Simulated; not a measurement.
# Timings for C4H16N2O3Si2Sn: PBE and PBE0

C4H16N2O3Si2Sn has 28 atoms, and is taken here with a charge of +1 and with spin multiplicity 2. A run at the PBE0-D4/def2-SVP level (268 basis functions) finished in 29 s, on 4 threads of an Arm Neoverse V1.

Neighbour distances include: Sn–O 1.99 to 2.00 Å, Sn–N 2.01 Å, Si–O 1.66 Å, C–N 1.45 Å. Single points, run with an electronic-structure code. Settings: def2-SVP (268 functions); unrestricted; no search from other starts; core potential. Each one ran with 4 threads of an Arm Neoverse V1.

| Method | Energy (hartree) | Wall time | Notes |
| --- | --- | --- | --- |
| PBE-D4 | −1288.98774 | 21 s | started from an earlier run |
| PBE0-D4 | −1289.07524 | 29 s |  |

No cost ratio is given, since the runs differ in settings.

The PBE0-D4 run was launched with `dft run in.yaml --threads 4 --pin off --events-out ev --progress --plain --max-ram 6963MiB`.

Each time is the wall time of a single run on a shared host, where other jobs can slow it. The times of the program are those of a development build of December 2026. Results belong to these settings; their convergence is not shown here.
